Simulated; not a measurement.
# The cost of calculations on Te2Se3

Te2Se3 has 5 atoms, and is taken here as neutral and with spin multiplicity 3, which need not be its ground state. A run at the MP2/def2-TZVP level (244 basis functions) finished in 54 s, on 4 threads of an Intel Xeon at 2.5 GHz, building on an earlier run. Every run below took under five minutes.

Neighbour distances: Te–Se 2.42 to 2.65 Å. Single points, run with an electronic-structure code. Settings: unrestricted; no search from other starts; started from an earlier run. Each run used 4 threads of an Intel Xeon at 2.5 GHz.

| Method | Basis | Energy (hartree) | Correlation energy (hartree) | Wall time | Notes |
| --- | --- | --- | --- | --- | --- |
| PBE-D4 | def2-TZVP (244 functions) | −7739.73993 | – | 15 s | core potential |
| r²SCAN-D4 | def2-TZVP (244 functions) | −7740.98371 | – | 33 s | core potential |
| HF | STO-3G (108 functions) | −20215.03143 | – | 21 s |  |
| LC-ωPBE | def2-TZVP (244 functions) | −7739.82842 | – | 52 s | core potential |
| PBE0-D4 | def2-TZVP (244 functions) | −7739.97972 | – | 38 s | core potential |
| ωB97M-V | def2-TZVP (244 functions) | −7740.32570 | – | 1.9 min | core potential |
| PBE-QIDH | def2-TZVP (244 functions) | −7738.67122 | – | 68 s | 35 frozen orbitals; core potential |
| MP2 | def2-TZVP (244 functions) | −7735.29162 | −1.68347 | 54 s | 35 frozen orbitals; core potential |

No ratio to PBE-D4/def2-TZVP is drawn for the higher levels, because of a start from an earlier run.

The MP2/def2-TZVP run was launched with `dft run in.yaml --threads 4 --pin off --events-out ev --progress --plain --max-ram 8704MiB`.

Each time is the wall time of a single run on a shared host, where other jobs can slow it. The program was a development build of December 2026, and later builds may differ in speed. The results hold for the settings shown, and need not be converged.
